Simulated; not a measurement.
# What HF and r²SCAN cost for AlGeSiH5F

AlGeSiH5F (SMILES [F][AlH][GeH+][SiH3]) has 9 atoms, and is taken here with a charge of +1 and with spin multiplicity 1. A run at the r²SCAN-D4/def2-SVP level (107 basis functions) finished in 1.3 s, on 2 threads of an Intel Xeon 6975P-C (Granite Rapids).

Neighbour distances include: Ge–Si 2.53 Å, Al–Ge 2.51 Å, Al–F 1.64 Å, Ge–H 1.64 Å. Single points, run with an electronic-structure code. Each one ran with 2 threads of an Intel Xeon 6975P-C (Granite Rapids).
- r²SCAN-D4 (def2-SVP, 107 functions; no search from other starts): 1.3 s; energy −2710.90883 hartree, HOMO–LUMO gap 2.55 eV
- HF (STO-3G, 46 functions): 0.22 s; energy −2677.16547 hartree

No ratio is drawn from the two times, since the runs differ in settings.

The r²SCAN-D4/def2-SVP run was launched with `dft run input.yaml --threads 2 --pin off --max-ram 4350MiB --events-out events.jsonl --progress --plain --runs-dir runs`.

Each time is the wall time of a single run on a shared host, where other jobs can slow it. The times of the program are those of a development build of December 2026. Unless noted, its times include a search for a lower state from other starts. The results hold for the settings shown, and need not be converged.
